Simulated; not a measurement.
# C33H23F3O at 2 levels of theory: results, times and hardware

C33H23F3O has 60 atoms, and is taken here with a charge of +1 and with spin multiplicity 2. A run at the PBE0-D4/def2-SVP level (633 basis functions) finished in 17 s, on one NVIDIA H100 GPU and 2 threads of an AMD EPYC 7R13 (Zen 3).

Neighbour distances: C–F 1.31 to 1.35 Å, C–O 1.35 to 1.41 Å, C–C 1.35 to 1.48 Å, C–H 1.09 to 1.10 Å. Single points, run with an electronic-structure code. Settings: def2-SVP (633 functions); unrestricted; no search from other starts; density fitting. Hardware for each run: one NVIDIA H100 GPU and 2 threads of an AMD EPYC 7R13 (Zen 3).

| Method | Energy (hartree) | Wall time | Notes |
| --- | --- | --- | --- |
| PBE-D4 | −1642.80143 | 16 s | started from an earlier run |
| PBE0-D4 | −1642.88609 | 17 s |  |

No ratio is drawn from the two times, since the runs differ in settings. A busy host probably lengthened the runs of PBE-D4 and PBE0-D4.

The PBE0-D4 run was launched with `dft run in.yaml --threads 2 --pin off --events-out ev --progress --plain --max-ram 32768MiB --backend cuda --devices 0, --max-vram 18GiB`.

Times are wall-clock times, each measured once on a host shared with other jobs, which makes it rough. Other jobs may have used the GPU too. The program was a development build of December 2026, and later builds may differ in speed. The results hold for the settings shown, and need not be converged.
